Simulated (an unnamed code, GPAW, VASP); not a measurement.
What PBE cost for GaSb

The system is a crystal of composition GaSb.

Starting cell: 2 atoms, space group F-43m, edges of 4.326 Å, angles of 60°, 28.62 Å³ per atom. Relaxations of cell and atoms, run with VASP 6.6.1. Settings: no spin polarisation.

Method  Basis                   k mesh  Relaxed volume (Å³/atom)  Gap (eV)  Wall time  Hardware                                                 Notes
PBE     PAW (Ga_d, Sb), 600 eV  8×8×8   30.04                     none      41 s       1 MPI rank, AMD EPYC 9R45 (Zen 5)
r²SCAN  PAW (Ga_d, Sb), 550 eV  6×6×6   28.86                     0.39      3.9 min    1 MPI rank, AMD EPYC (Zen 5)
HF      PAW (Ga_d, Sb), 600 eV  4×4×4   21.11                     11.71     52 min     1 MPI rank, Intel Xeon Platinum 8259CL (Cascade Lake)    PRECFOCK = Fast
B3LYP   PAW (Ga_d, Sb), 600 eV  4×4×4   30.29                     0.58      16 min     1 MPI rank, Intel Xeon Platinum 8488C (Sapphire Rapids)  PRECFOCK = Fast
HSE06   PAW (Ga_d, Sb), 430 eV  5×5×5   28.60                     0.88      15 min     8 MPI ranks, AMD EPYC 9R45 (Zen 5)

No ratio to PBE is drawn for r²SCAN, B3LYP or HSE06, since the runs differ in hardware and settings. The time of r²SCAN includes a first relaxation with PBE, which took 53 s. The times of HF and B3LYP include a first step with PBE, which took 9.1 s and 12 s.

Another cell: 2 atoms, space group F-43m, edges of 4.278 Å, angles of 60°, 27.67 Å³ per atom. Single points, run with the unnamed code. Settings: no spin polarisation.

Method       Basis        k mesh    Gap (eV)  Pressure (GPa)  Notes
PBEsol       PAW, 420 eV  10×10×10  0.22      –               also bands on a path
r²SCAN       PAW, 500 eV  12×12×12  0.73      2.4             also forces, stress, bands on a path and DOS
HSE06        PAW, 420 eV  6×6×6     1.10      –               also bands on a path
G₀W₀@PBEsol  PAW, 420 eV  4×4×4     0.89      –               303 empty bands; screening to 180 eV; contour deformation

No ratio to PBEsol is drawn for r²SCAN, HSE06 or G₀W₀@PBEsol, since the runs differ in hardware or settings. The 0.89 eV of G₀W₀@PBEsol is a quasiparticle gap; its starting point has 0.21 eV.

Cell: 2 atoms, space group F-43m, edges of 4.326 Å, angles of 60°, 28.62 Å³ per atom. Single points, computed with VASP 6.6.1. Settings: plane waves to 520 eV with PAW (Ga_d, Sb); no spin polarisation.

Method  k mesh  Gap (eV)  Pressure (GPa)  Wall time  Hardware                                               Notes
PBEsol  4×4×4   none      0.6             12 s       1 MPI rank, Intel Xeon Platinum 8259CL (Cascade Lake)
r²SCAN  6×6×6   0.45      0.5             81 s       1 × NVIDIA H100 + 1 MPI rank, AMD EPYC 7R13 (Zen 3)    also fields on a grid

No ratio is drawn from the two times, since the runs differ in hardware and settings. The time of r²SCAN includes a first step with PBE, which took 36 s. A busy host probably lengthened the run of r²SCAN.

The cell is the same as just above. Single points with stress, run with GPAW 26.7.0. Settings: plane waves to 600 eV with PAW; an 8×8×8 k mesh; no spin polarisation. Each one ran with 1 thread of an Arm Neoverse V2.

Method  Gap (eV)  Pressure (GPa)
PBE     0.09      2.3
r²SCAN  0.51      0.2

From PBE to r²SCAN the gap goes from 0.09 to 0.51 eV.

The G₀W₀@PBEsol run was launched with:
    dft run input.yaml --threads 4 --pin off --max-ram 10240MiB --backend cpu --events-out ev --progress --plain --runs-dir out

Each time is the wall time of a single run on a host shared with other jobs, which makes it rough. Other jobs may have used the GPU too. Gaps are read on the k mesh, which can miss the band edges. The results hold for the settings shown, and need not be converged.
